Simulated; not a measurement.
# What PBE and PBE0 cost for C8H15N2

C8H15N2 has 25 atoms, and is taken here as neutral and with spin multiplicity 2. A run at the PBE0-D4/def2-TZVP level (400 basis functions) finished in 71 s, on 4 threads of an Arm Neoverse N1. Every run below took under five minutes.

Neighbour distances: C–N 1.33 to 1.47 Å, C–C 1.36 to 1.52 Å, C–H 1.09 to 1.11 Å. Single points, run with an electronic-structure code. Settings: def2-TZVP (400 functions); unrestricted; no search from other starts. Each run used 4 threads of an Arm Neoverse N1.

| Method | Energy (hartree) | Wall time | Notes |
| --- | --- | --- | --- |
| PBE-D4 | −422.90232 | 23 s | started from an earlier run |
| LC-ωPBE | −423.17004 | 66 s | started from an earlier run |
| PBE0-D4 | −422.95134 | 71 s |  |

No ratio to PBE-D4 is drawn for LC-ωPBE or PBE0-D4, because of different settings or a start from an earlier run.

The PBE0-D4 run was launched with `dft run in.yaml --threads 4 --pin off --events-out ev --progress --plain --max-ram 6963MiB`.

Times are wall-clock times, each measured once on a host shared with other jobs, which makes it rough. The times of the program are those of a development build of December 2026. The results hold for the settings shown, and need not be converged.
